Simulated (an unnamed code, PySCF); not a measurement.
# How long does PBE0 take for C5H6N2S2?

C5H6N2S2 (SMILES c1nc(SC2CC2)ns1) has 15 atoms, and is taken here as neutral and with spin multiplicity 1. An NMR calculation at the PBE0/pcSseg-1 level (197 basis functions) needed 29 s in PySCF, on 1 thread of an Intel Xeon 6975P-C (Granite Rapids).

Neighbour distances include: N–S 1.63 Å, C–S 1.73 to 1.80 Å, C–N 1.29 to 1.36 Å, C–C 1.49 to 1.50 Å. Single points, computed with the unnamed code. Each one ran with 4 threads of an AMD EPYC 9R45 (Zen 5).

| Method | Basis | Energy (hartree) | Notes |
| --- | --- | --- | --- |
| r²SCAN-D4 | def2-SVP (164 functions) | −1099.28925 | no search from other starts |
| HF | STO-3G (59 functions) | −1084.30492 |  |

Neighbour distances include: N–S 1.63 Å, C–S 1.73 to 1.80 Å, C–N 1.29 to 1.36 Å, C–C 1.49 to 1.50 Å. NMR calculation with field gradients and fields on a grid, computed with PySCF 2.14.0 (with in-house routines). Settings: pcSseg-1 (197 functions); density fitting. PBE0 took 29 s on 1 thread of an Intel Xeon 6975P-C (Granite Rapids). Result: mean C shielding 106.9 ppm, mean H shielding 29.09 ppm, HOMO–LUMO gap 5.30 eV.

The r²SCAN-D4/def2-SVP run was launched with `dft run input.yaml --threads 4 --pin off --max-ram 7830MiB --events-out events.jsonl --progress --plain --runs-dir runs`.

Each time is the wall time of a single run on a shared host, where other jobs can slow it. The unnamed code was a development build of December 2026. The results hold for the settings shown, and need not be converged.
